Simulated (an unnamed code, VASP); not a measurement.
# What PBE and HSE06 cost for NiP2

The system is a crystal of composition NiP2. A run at the HSE06 level (6 atoms, 3×3×3 k mesh) finished in 28 min in VASP, with 1 MPI rank on an AMD EPYC 9R14 (Zen 4).

Cell: 6 atoms, space group C2/c, edges of 4.208, 4.208 and 5.584 Å, angles of 111.7°, 111.7° and 82.8°, 14.22 Å³ per atom. Single point with forces and stress, run with VASP 6.6.1. Settings: plane waves to 520 eV with PAW (Ni, P); a 3×3×3 k mesh; no spin polarisation. HSE06 took 28 min with 1 MPI rank on an AMD EPYC 9R14 (Zen 4). Result: gap 1.75 eV, pressure 2.0 GPa, largest force 0.077 eV/Å.

The time of HSE06 includes a first step with PBE, which took 24 s.

Starting cell: 6 atoms, space group C2/c, edges of 4.244, 4.244 and 5.632 Å, angles of 111.7°, 111.7° and 82.8°, 14.59 Å³ per atom. Relaxation of cell and atoms, computed with the unnamed code. Settings: plane waves to 420 eV with PAW; a 10×10×8 k mesh; no spin polarisation; PBE. Result: relaxed volume 14.91 Å³/atom, gap 0.40 eV.

Each step of the HSE06 run was launched with `mpirun -np 1 vasp_std > vasp.out`.

Each time is the wall time of a single run on a host shared with other jobs, which makes it rough. The unnamed code was a development build of December 2026. Gaps are read on the k mesh, which can miss the band edges. The results hold for the settings shown, and need not be converged.
